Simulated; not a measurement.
# Timings for AgSi48O96: PBE, HSE06 and more

The system is a supercell of composition AgSi48O96. A run at the HSE06 level (145 atoms, 1×1×1 k mesh) finished in 14 min, on 8 threads of an Arm Neoverse V2, building on an earlier run.

Cell: 145 atoms, edges of 11.362, 14.372 and 14.189 Å, angles of 90°, 90° and 108.4°, 15.16 Å³ per atom. Single points with forces, computed with an electronic-structure code. Settings: spin-polarised; total moment held. Each one ran with 8 threads of an Arm Neoverse V2.

| Method | Basis | k mesh | Gap (eV) | Largest force (eV/Å) | Net moment (μB) | Wall time | Notes |
| --- | --- | --- | --- | --- | --- | --- | --- |
| PBE | PAW (an earlier set), 420 eV | 2×2×2 shifted | 0.49 | 0.036 | 1.00 | 7.8 min | started from an earlier run; also populations, field gradients and analysis of states |
| r²SCAN | PAW (an earlier set), 500 eV | 1×1×1 | 0.74 | 0.299 | 1.00 | 86 s |  |
| HSE06 | PAW (an earlier set), 420 eV | 1×1×1 | 1.33 | 0.355 | 1.00 | 14 min | started from an earlier run; also populations, field gradients and analysis of states |

No ratio to PBE is drawn for r²SCAN or HSE06, since the runs differ in settings.

The HSE06 run was launched with `dft run input.yaml --threads 8 --pin off --max-ram 19783MiB --backend cpu --events-out ev --progress --plain --runs-dir out`.

Each time is the wall time of a single run on a shared host, where other jobs can slow it. The times of the program are those of a development build of December 2026. With spin, its times can include a search for a lower state. Gaps lie between the cell's highest filled and lowest empty level on the k mesh. Results belong to these settings; their convergence is not shown here.
